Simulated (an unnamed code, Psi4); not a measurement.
How long does CCSD(T) take for MgSi2NH7?

MgSi2NH7 has 11 atoms, and is taken here as neutral and with spin multiplicity 1. A run at the CCSD(T)/def2-TZVPP level (245 basis functions) needed 2.0 min in the unnamed code, on 4 threads of an Arm Neoverse V1.

Neighbour distances include: Mg–Si 3.10 Å, Si–N 1.71 Å, Mg–N 1.93 Å, Si–H 1.49 to 1.50 Å. Single points, run with the unnamed code. Each run used 4 threads of an Arm Neoverse V1.

Method     Basis                       Energy (hartree)  Correlation energy (hartree)  HOMO–LUMO gap (eV)  Dipole (D)  Wall time  Notes
LDA        def2-TZVPP (245 functions)  −834.32811        –                             4.15                –           1.2 s
BLYP-D4    def2-TZVPP (245 functions)  −838.10044        –                             4.28                –           2.0 s
B97M-V     def2-TZVPP (245 functions)  −837.91892        –                             4.71                –           9.0 s
r²SCAN-D4  def2-TZVPP (245 functions)  −838.00077        –                             4.97                0.63        4.8 s      also forces
BHLYP-D4   def2-TZVPP (245 functions)  −838.09765        –                             8.20                –           3.0 s
HSE06-D4   def2-TZVPP (245 functions)  −837.67252        –                             5.55                –           3.2 s
PBE0-D4    def2-TZVPP (245 functions)  −837.69544        –                             6.32                –           3.2 s
PBE-QIDH   def2-TZVPP (245 functions)  −837.48187        –                             –                   –           5.5 s      12 frozen orbitals
MP2        def2-QZVPP (470 functions)  −836.87952        −0.74719                      –                   –           18 s       12 frozen orbitals
RPA@PBE    def2-TZVPP (245 functions)  −837.22818        −1.18232                      –                   –           4.7 s      12 frozen orbitals
CCSD(T)    def2-TZVPP (245 functions)  −836.85200        −0.75066                      –                   –           2.0 min    12 frozen orbitals

At the same numerical settings on the same kind of machine, PBE-QIDH/def2-TZVPP took about 4.6 times as long as LDA/def2-TZVPP, RPA@PBE/def2-TZVPP about 3.9 times and CCSD(T)/def2-TZVPP about 99 times. No ratio to LDA/def2-TZVPP is drawn for r²SCAN-D4/def2-TZVPP or MP2/def2-QZVPP, since the runs differ in settings.

Neighbour distances include: Mg–Si 3.10 Å, Si–N 1.71 Å, Mg–N 1.93 Å, Si–H 1.49 to 1.50 Å. Single points, computed with Psi4 1.11. Settings: density fitting. Each run used 2 threads of an Intel Xeon 6975P-C (Granite Rapids).

Method     Basis                       Energy (hartree)  Correlation energy (hartree)  HOMO–LUMO gap (eV)  Dipole (D)  Notes
PBE-D4     def2-TZVPP (245 functions)  −837.60823        –                             4.31                0.71
r²SCAN-D4  def2-TZVPP (245 functions)  −838.00087        –                             4.96                0.63
B3LYP-D4   def2-TZVPP (245 functions)  −838.20201        –                             5.87                0.66
MP2        def2-QZVPP (470 functions)  −836.87912        −0.74691                      –                   –           12 frozen orbitals; density fitting for correlation
CCSD(T)    def2-TZVPP (245 functions)  −836.85251        −0.75124                      –                   –           12 frozen orbitals; density fitting for correlation

No ratio to PBE-D4/def2-TZVPP is drawn for the higher levels, since the runs differ in settings.

The CCSD(T)/def2-TZVPP (unnamed code) run was launched with:
    dft run in.yaml --threads 4 --pin off --events-out ev --progress --plain --max-ram 10444MiB

Times are wall-clock times, each measured once on a host shared with other jobs, which makes it rough. The unnamed code was a development build of December 2026, and later builds may differ in speed. Unless noted, its times include a search for a lower state from other starts. The results hold for the settings shown, and need not be converged.
